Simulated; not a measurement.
# How long does r²SCAN take for SrAg2Sn2?

The system is a crystal of composition SrAg2Sn2. A relaxation of cell and atoms at the r²SCAN level (5 atoms, 12×12×12 k mesh) took 11 min, on 1 thread of an Arm Neoverse V2.

Starting cell: 5 atoms, space group I4/mmm, edges of 6.731 Å, angles of 139.4°, 139.4° and 58.8°, 25.58 Å³ per atom. Relaxations of cell and atoms, computed with an electronic-structure code. Settings: a 12×12×12 k mesh; no spin polarisation.

| Method | Basis | Relaxed volume (Å³/atom) | Gap (eV) | Wall time | Hardware | Notes |
| --- | --- | --- | --- | --- | --- | --- |
| PBE | PAW, 420 eV | 26.37 | none | 3.6 min | 1 thread, Intel Xeon Platinum 8488C (Sapphire Rapids) | also fields on a grid |
| PBEsol | PAW, 420 eV | 24.85 | none | 5.4 min | 1 thread, Arm Neoverse V2 |  |
| r²SCAN | PAW, 500 eV | 25.66 | none | 11 min | 1 thread, Arm Neoverse V2 | also fields on a grid |

No ratio to PBE is drawn for r²SCAN, since the runs differ in hardware and settings.

The r²SCAN run was launched with `dft run input.yaml --threads 1 --pin off --max-ram 2560MiB --backend cpu --events-out ev --progress --plain --runs-dir out`.

Times are wall-clock times, each measured once on a host shared with other jobs, which makes it rough. The program was a development build of December 2026, and later builds may differ in speed. Results belong to these settings; their convergence is not shown here.
